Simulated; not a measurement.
# The cost of calculations on C2H12Al2N2

C2H12Al2N2 has 18 atoms, and is taken here as neutral and with spin multiplicity 1. A run at the CCSD(T)/def2-SVP level (152 basis functions) finished in 38 s, on 8 threads of an Intel Xeon at 2.5 GHz. Every run below took under a minute.

Neighbour distances include: Al–Al 2.82 Å, Al–N 1.96 Å, Al–C 1.96 Å, Al–H 1.60 Å. Single points, computed with an electronic-structure code. Each one ran with 8 threads of an Intel Xeon at 2.5 GHz.

| Method | Basis | Energy (hartree) | Correlation energy (hartree) | HOMO–LUMO gap (eV) | Dipole (D) | Wall time | Notes |
| --- | --- | --- | --- | --- | --- | --- | --- |
| LDA | def2-TZVPP (376 functions) | −674.23846 | – | 5.65 | – | 18 s |  |
| BLYP-D4 | def2-TZVPP (376 functions) | −677.99018 | – | 5.74 | – | 21 s |  |
| B97M-V | def2-TZVPP (376 functions) | −677.93702 | – | 6.33 | – | 35 s |  |
| r²SCAN-D4 | def2-TZVPP (376 functions) | −677.89747 | – | 6.57 | 0.66 | 28 s | also forces |
| HSE06-D4 | def2-TZVPP (376 functions) | −677.58283 | – | 7.05 | – | 22 s |  |
| PBE0-D4 | def2-TZVPP (376 functions) | −677.60752 | – | 7.81 | – | 22 s |  |
| ωB97X-V | def2-TZVPP (376 functions) | −677.92478 | – | 12.02 | – | 36 s |  |
| PBE-QIDH | def2-TZVPP (376 functions) | −677.40166 | – | – | – | 40 s | 14 frozen orbitals |
| MP2 | def2-TZVPP (376 functions) | −676.69438 | −0.97589 | – | – | 33 s | 14 frozen orbitals |
| RPA@PBE | def2-TZVPP (376 functions) | −677.31869 | −1.66492 | – | – | 18 s | 14 frozen orbitals |
| CCSD(T) | def2-SVP (152 functions) | −676.21558 | −0.88567 | – | – | 38 s | 14 frozen orbitals |

No ratio to LDA/def2-TZVPP is drawn for the higher levels, because of different settings or possibly different loads on the hosts.

The CCSD(T)/def2-SVP run was launched with `dft run in.yaml --threads 8 --pin off --events-out ev --progress --plain --max-ram 20889MiB`.

Each time is the wall time of a single run on a shared host, where other jobs can slow it. The times of the program are those of a development build of December 2026. Unless noted, its times include a search for a lower state from other starts. Results belong to these settings; their convergence is not shown here.
